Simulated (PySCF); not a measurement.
# Timings for C6H4O3S: ωB97X-D and PBE0

C6H4O3S (SMILES O=C1C=CC(=O)C(S)=C1O) has 14 atoms, and is taken here as neutral and with spin multiplicity 1. A run at the PBE0/def2-SVP level (164 basis functions) needed 34 s in PySCF, on 1 thread of an Intel Xeon at 2.5 GHz. Every run below took under five minutes.

Neighbour distances include: C–S 1.75 Å, C–O 1.21 to 1.35 Å, C–C 1.33 to 1.48 Å, S–H 1.33 Å. NMR calculation, run with PySCF 2.14.0 (with in-house routines). Settings: pcSseg-1 (197 functions); density fitting; continuum solvent, dimethylsulfoxide. ωB97X-D took 2.0 min on 1 thread of an Intel Xeon at 2.5 GHz. Result: mean C shielding 28.0 ppm, mean H shielding 25.16 ppm, HOMO–LUMO gap 6.40 eV.

The geometry is the same as above. Single point, run with PySCF 2.14.0 (with in-house routines). Settings: def2-SVP (164 functions); density fitting; continuum solvent, dimethylsulfoxide. PBE0 took 34 s on 1 thread of an Intel Xeon at 2.5 GHz. Result: energy −853.79216 hartree, HOMO–LUMO gap 2.97 eV, dipole 3.09 D.

Times are wall-clock times, each measured once on a shared host, where other jobs can slow it. The results hold for the settings shown, and need not be converged.
